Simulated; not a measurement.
How long does CCSD(T) take for CH4AlS?

CH4AlS has 7 atoms, and is taken here with a charge of +1 and with spin multiplicity 1. A run at the CCSD(T)/def2-TZVPP level (171 basis functions) took 21 s, on 2 threads of an Arm Neoverse V2. Every run below took under a minute.

Neighbour distances: C–S 1.75 Å, Al–C 2.18 Å, S–H 1.35 to 1.36 Å, C–H 1.09 to 1.10 Å. Single points, run with an electronic-structure code. Settings: def2-TZVPP (171 functions). Each one ran with 2 threads of an Arm Neoverse V2.

Method     Energy (hartree)  Correlation energy (hartree)  HOMO–LUMO gap (eV)  Wall time  Notes
PBE-D4     −680.49608        –                             –                   1.8 s
r²SCAN-D4  −680.76790        –                             –                   4.1 s
B3LYP-D4   −680.90753        –                             –                   2.5 s
PBE0-D4    −680.55448        –                             4.57                2.4 s
ωB97M-V    −680.79199        –                             –                   8.0 s
CCSD(T)    −679.85424        −0.46601                      –                   21 s       11 frozen orbitals

With matching settings and hardware, r²SCAN-D4 took about 2.3 times as long as PBE-D4, ωB97M-V about 4.6 times and CCSD(T) about 12 times.

The CCSD(T) run was launched with:
    dft run in.yaml --threads 2 --pin off --events-out ev --progress --plain --max-ram 4352MiB

Times are wall-clock times, each measured once on a host shared with other jobs, which makes it rough. The times of the program are those of a development build of December 2026. Unless noted, its times include a search for a lower state from other starts. Results belong to these settings; their convergence is not shown here.
